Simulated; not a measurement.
# Timings for C5H7B2N: r²SCAN, CCSD(T) and more

C5H7B2N (SMILES Bc1ccc(B)nc1) has 15 atoms, and is taken here as neutral and with spin multiplicity 1. A run at the CCSD(T)/def2-SVP level (147 basis functions) needed 98 s, on 2 threads of an Intel Xeon at 2.5 GHz (Skylake/Cascade Lake). Every run below took under five minutes.

Neighbour distances include: C–N 1.33 to 1.37 Å, C–C 1.40 to 1.43 Å, B–C 1.55 to 1.56 Å, C–H 1.10 to 1.11 Å. Single points, run with an electronic-structure code. Hardware for each run: 2 threads of an Intel Xeon at 2.5 GHz (Skylake/Cascade Lake).
- MP2 (def2-TZVPP, 346 functions; 8 frozen orbitals): 58 s; energy −298.46847 hartree, correlation energy −1.16869 hartree
- CCSD(T) (def2-SVP, 147 functions; 8 frozen orbitals): 98 s; energy −298.03770 hartree, correlation energy −1.06190 hartree

No ratio is drawn from the two times, since the runs differ in settings.

Another geometry was used too. Neighbour distances include: C–N 1.31 to 1.34 Å, C–C 1.38 to 1.41 Å, B–C 1.55 to 1.56 Å, C–H 1.08 Å. Single point, run with an electronic-structure code. Settings: def2-SVP (147 functions); no search from other starts. r²SCAN-D4 took 6.3 s on 2 threads of an Intel Xeon at 2.5 GHz (Skylake/Cascade Lake). Result: energy −298.73618 hartree, HOMO–LUMO gap 2.25 eV.

The CCSD(T)/def2-SVP run was launched with `dft run input.yaml --threads 2 --pin off --max-ram 5220MiB --events-out events.jsonl --progress --plain --runs-dir runs`.

Times are wall-clock times, each measured once on a host shared with other jobs, which makes it rough. The times of the program are those of a development build of December 2026. Unless noted, its times include a search for a lower state from other starts. Results belong to these settings; their convergence is not shown here.
